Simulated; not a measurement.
C5H4FNS2: results and run times by method

C5H4FNS2 (SMILES N#CC1=C(S)C(F)CS1) has 13 atoms, and is taken here as neutral and with spin multiplicity 1. A run at the CCSD(T)/def2-SVP level (154 basis functions) took 2.2 min, on 2 threads of an Intel Xeon at 2.5 GHz (Skylake/Cascade Lake). Every run below took under five minutes.

Neighbour distances include: C–S 1.75 to 1.84 Å, C–F 1.38 Å, C–N 1.16 Å, C–C 1.36 to 1.53 Å. Single points, run with an electronic-structure code. Each run used 2 threads of an Intel Xeon at 2.5 GHz (Skylake/Cascade Lake).

Method   Basis                       Energy (hartree)  Correlation energy (hartree)  Wall time  Notes
MP2      def2-TZVPP (357 functions)  −1142.30588       −1.57171                      55 s       17 frozen orbitals
CCSD(T)  def2-SVP (154 functions)    −1141.40682       −1.35501                      2.2 min    17 frozen orbitals

No cost ratio is given, since the runs differ in settings.

Another geometry was used too. Neighbour distances include: C–S 1.75 to 1.83 Å, C–F 1.38 Å, C–N 1.15 Å, C–C 1.35 to 1.53 Å. Single point, run with an electronic-structure code. Settings: def2-SVP (154 functions); no search from other starts. r²SCAN-D4 took 6.6 s on 2 threads of an Intel Xeon at 2.5 GHz (Skylake/Cascade Lake). Result: energy −1143.13107 hartree, HOMO–LUMO gap 3.03 eV.

The CCSD(T)/def2-SVP run was launched with:
    dft run input.yaml --threads 2 --pin off --max-ram 5220MiB --events-out events.jsonl --progress --plain --runs-dir runs

Times are wall-clock times, each measured once on a shared host, where other jobs can slow it. The program was a development build of December 2026, and later builds may differ in speed. Unless noted, its times include a search for a lower state from other starts. Results belong to these settings; their convergence is not shown here.
